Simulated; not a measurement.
# The cost of calculations on WO2

WO2 has 3 atoms, and is taken here as neutral and with spin multiplicity 5, which need not be its ground state. A run at the CCSD(T)/def2-TZVPP level (118 basis functions) finished in 19 s, on 4 threads of an Arm Neoverse V1, building on an earlier run.

Neighbour distances: W–O 1.78 Å. Single points, computed with an electronic-structure code. Settings: unrestricted; core potential; started from an earlier run. Each run used 4 threads of an Arm Neoverse V1.

| Method | Basis | Energy (hartree) | Correlation energy (hartree) | Wall time | Notes |
| --- | --- | --- | --- | --- | --- |
| LDA | def2-TZVP (102 functions) | −216.35584 | – | 0.55 s | no search from other starts |
| PBE-D4 | def2-TZVP (102 functions) | −217.43831 | – | 0.95 s | no search from other starts |
| B97M-V | def2-TZVP (102 functions) | −217.48149 | – | 12 s | no search from other starts |
| r²SCAN-D4 | def2-TZVP (102 functions) | −217.51179 | – | 2.5 s | no search from other starts |
| CAM-B3LYP-D4 | def2-TZVP (102 functions) | −217.42204 | – | 3.1 s | no search from other starts |
| PBE0-D4 | def2-TZVP (102 functions) | −217.35927 | – | 2.2 s |  |
| r²SCANh-D4 | def2-TZVP (102 functions) | −217.47020 | – | 2.6 s | no search from other starts |
| MP2 | def2-TZVP (102 functions) | −216.88593 | −0.74773 | 1.0 s | 2 frozen orbitals; no search from other starts |
| RPA@PBE | def2-TZVP (102 functions) | −217.23319 | −1.18114 | 1.7 s | 2 frozen orbitals; no search from other starts |
| CCSD(T) | def2-TZVPP (118 functions) | −217.01261 | −0.86995 | 19 s | 2 frozen orbitals; no search from other starts |

No ratio to PBE-D4/def2-TZVP is drawn for the higher levels, because of different settings or a start from an earlier run. ⟨S²⟩ of the unrestricted determinant reaches 6.19, against 6.00 for a pure spin state. The T1 diagnostic reaches 0.088, so coupled cluster is less dependable here than usual.

Another geometry was used too. Neighbour distances: W–O 1.70 Å. Single points, run with an electronic-structure code. Settings: def2-SVP (60 functions); unrestricted; core potential. Hardware for each run: 1 thread of an AMD EPYC 7R13 (Zen 3).

| Method | Energy (hartree) | Wall time | Notes |
| --- | --- | --- | --- |
| PBE | −217.19727 | 12 s |  |
| HF | −215.88104 | 4.7 s |  |
| B2PLYP | −216.96112 | 7.5 s | 6 frozen orbitals |

No ratio to PBE is drawn for B2PLYP, because of searches for a lower state.

The CCSD(T)/def2-TZVPP run was launched with `dft run in.yaml --threads 4 --pin off --events-out ev --progress --plain --max-ram 3916MiB`.

Times are wall-clock times, each measured once on a host shared with other jobs, which makes it rough. The times of the program are those of a development build of December 2026. Unless noted, its times include a search for a lower state from other starts. The results hold for the settings shown, and need not be converged.
